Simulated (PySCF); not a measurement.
# Timings for C2H5NS: BLYP, PBE0 and more

C2H5NS has 9 atoms, and is taken here with a charge of +1 and with spin multiplicity 2. A run at the PBE0-D3(BJ)/def2-TZVP level (160 basis functions) took 26 s in PySCF, on 1 thread of an Arm Neoverse V1.

Neighbour distances include: C–S 1.65 Å, C–N 1.34 Å, C–C 1.50 Å, N–H 1.01 Å. Single points, run with PySCF 2.14.0 (with in-house routines). Settings: def2-TZVP (160 functions); unrestricted; density fitting. Hardware for each run: 1 thread of an Arm Neoverse V1.
- BLYP-D3(BJ): 16 s; energy −531.89424 hartree
- M06-L: 40 s; energy −531.90599 hartree
- PBE0-D3(BJ): 26 s; energy −531.63962 hartree

At the same numerical settings on the same kind of machine, PBE0-D3(BJ) took about 1.6 times as long as BLYP-D3(BJ). No ratio to BLYP-D3(BJ) is drawn for M06-L, since the runs differ in settings.

Times are wall-clock times, each measured once on a shared host, where other jobs can slow it. The results hold for the settings shown, and need not be converged.
